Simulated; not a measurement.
Timings for C3H6N2: PBE, CCSD(T) and more

C3H6N2 (SMILES N=CCC=N) has 11 atoms, and is taken here as neutral and with spin multiplicity 1. A run at the CCSD(T)/def2-TZVPP level (239 basis functions) finished in 1.8 min, on 4 threads of an Arm Neoverse V2. Every run below took under five minutes.

Neighbour distances: C–N 1.26 Å, C–C 1.50 Å, N–H 1.02 Å, C–H 1.09 to 1.10 Å. Single points, computed with an electronic-structure code. Hardware for each run: 4 threads of an Arm Neoverse V2.

Method     Basis                       Energy (hartree)  Correlation energy (hartree)  HOMO–LUMO gap (eV)  Dipole (D)  Wall time  Notes
PBE-D4     def2-TZVPP (239 functions)  −227.20179        –                             4.21                1.21        1.9 s      also forces
r²SCAN-D4  def2-TZVPP (239 functions)  −227.34723        –                             4.72                1.22        3.5 s      also forces
PBE0-D4    def2-TZVPP (239 functions)  −227.21451        –                             6.82                –           2.0 s
ωB97M-V    def2-TZVPP (239 functions)  −227.38724        –                             11.44               1.29        8.0 s      also forces
ωB97X-V    def2-TZVPP (239 functions)  −227.41040        –                             11.62               –           5.5 s
B2PLYP     def2-TZVPP (239 functions)  −227.28995        –                             –                   –           3.9 s      5 frozen orbitals
MP2        def2-QZVPP (465 functions)  −227.00708        −0.94940                      –                   –           19 s       5 frozen orbitals
CCSD(T)    def2-TZVPP (239 functions)  −227.01242        −0.96512                      –                   –           1.8 min    5 frozen orbitals

At the same numerical settings on the same kind of machine, r²SCAN-D4/def2-TZVPP took about 1.8 times as long as PBE-D4/def2-TZVPP, and ωB97M-V/def2-TZVPP about 4.2 times. No ratio to PBE-D4/def2-TZVPP is drawn for the other higher levels, since the runs differ in settings.

Neighbour distances at the start: C–N 1.28 Å, C–C 1.51 Å, N–H 1.04 Å, C–H 1.11 to 1.12 Å. Geometry optimisations, computed with an electronic-structure code.

Method     Basis                      Energy (hartree)  Dipole (D)  Wall time  Hardware
r²SCAN-D4  def2-SVP (100 functions)   −227.08303        1.37        31 s       1 thread, Intel Xeon Platinum 8581C (Emerald Rapids)
PBE0-D4    def2-TZVP (191 functions)  −227.21158        1.29        20 s       4 threads, Arm Neoverse V2

No ratio is drawn from the two times, since the runs differ in hardware and settings.

The CCSD(T)/def2-TZVPP run was launched with:
    dft run in.yaml --threads 4 --pin off --events-out ev --progress --plain --max-ram 10444MiB

Each time is the wall time of a single run on a shared host, where other jobs can slow it. The program was a development build of December 2026, and later builds may differ in speed. Unless noted, its times include a search for a lower state from other starts. Results belong to these settings; their convergence is not shown here.
